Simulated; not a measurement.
What HF and r²SCAN cost for C5H6O4

C5H6O4 (SMILES C=C(O)CC(=O)OC=O) has 15 atoms, and is taken here as neutral and with spin multiplicity 1. A run at the r²SCAN-D4/def2-SVP level (156 basis functions) finished in 6.0 s, on 2 threads of an Intel Xeon at 2.5 GHz (Skylake/Cascade Lake). Every run below took under ten seconds.

Neighbour distances: C–O 1.18 to 1.38 Å, C–C 1.32 to 1.51 Å, O–H 0.96 Å, C–H 1.07 to 1.10 Å. Single points, computed with an electronic-structure code. Hardware for each run: 2 threads of an Intel Xeon at 2.5 GHz (Skylake/Cascade Lake).

Method     Basis                     Energy (hartree)  HOMO–LUMO gap (eV)  Wall time  Notes
r²SCAN-D4  def2-SVP (156 functions)  −494.39161        4.03                6.0 s      no search from other starts
HF         STO-3G (51 functions)     −485.81152        –                   1.1 s

No ratio is drawn from the two times, since the runs differ in settings.

The r²SCAN-D4/def2-SVP run was launched with:
    dft run input.yaml --threads 2 --pin off --max-ram 5220MiB --events-out events.jsonl --progress --plain --runs-dir runs

Each time is the wall time of a single run on a shared host, where other jobs can slow it. The program was a development build of December 2026, and later builds may differ in speed. Unless noted, its times include a search for a lower state from other starts. Results belong to these settings; their convergence is not shown here.
